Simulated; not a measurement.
The cost of calculations on C4H16BN3Si

C4H16BN3Si has 25 atoms, and is taken here as neutral and with spin multiplicity 1. A run at the CCSD(T)/def2-TZVPP level took 68 s, on one NVIDIA H100 GPU and 4 threads of an AMD EPYC 7R13 (Zen 3).

Neighbour distances include: Si–N 1.74 Å, C–N 1.44 Å, B–N 1.44 to 1.45 Å, Si–H 1.49 to 1.50 Å. Single points, computed with an electronic-structure code. Settings: def2-TZVPP. Each run used one NVIDIA H100 GPU and 4 threads of an AMD EPYC 7R13 (Zen 3).

Method     Energy (hartree)  Dipole (D)  Wall time  Notes
PBE-D4     −640.29997        1.22        2.6 s      also forces
r²SCAN-D4  −640.67471        1.22        2.6 s      also forces
B3LYP-D4   −640.98320        1.17        2.5 s      also forces
PBE0-D4    −640.37679        1.18        2.6 s      also forces
ωB97M-V    −640.71286        1.18        5.3 s      also forces
B2PLYP     −640.47249        –           3.2 s
MP2        −639.57141        –           2.4 s
CCSD(T)    −639.72358        –           68 s

No ratio to PBE-D4 is drawn for the higher levels, because of different settings or a GPU on a shared host.

Each time is the wall time of a single run on a shared host, where other jobs can slow it. Other jobs may have used the GPU too. The times of the program are those of a development build of December 2026. Unless noted, its times include a search for a lower state from other starts. Results belong to these settings; their convergence is not shown here.
